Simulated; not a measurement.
# CH5GaOTe at 2 levels of theory: results, times and hardware

CH5GaOTe (SMILES [CH3][Ga]([OH])[TeH]) has 9 atoms, and is taken here as neutral and with spin multiplicity 3, which need not be its ground state. A run at the PBE0/def2-TZVPD level (235 basis functions) took 53 s, on 2 threads of an Arm Neoverse V2.

Neighbour distances include: Ga–Te 2.54 Å, Ga–O 1.80 Å, Ga–C 1.98 Å, Te–H 1.67 Å. Single point, run with an electronic-structure code. Settings: def2-TZVPD (235 functions); unrestricted; core potential. PBE0 took 53 s on 2 threads of an Arm Neoverse V2. Result: energy −2308.81629 hartree.

Another geometry was used too. Neighbour distances include: Ga–Te 2.52 Å, Ga–O 1.74 Å, Ga–C 2.05 Å, Te–H 1.63 Å. Single point, computed with an electronic-structure code. Settings: def2-SVP (111 functions); unrestricted; no search from other starts; core potential. r²SCAN-D4 took 5.1 s on 2 threads of an Arm Neoverse V2. Result: energy −2308.81234 hartree.

The PBE0/def2-TZVPD run was launched with `dft run input.yaml --threads 2 --pin off --max-ram 4350MiB --events-out events.jsonl --progress --plain --runs-dir runs`.

Each time is the wall time of a single run on a host shared with other jobs, which makes it rough. The times of the program are those of a development build of December 2026. Unless noted, its times include a search for a lower state from other starts. The results hold for the settings shown, and need not be converged.
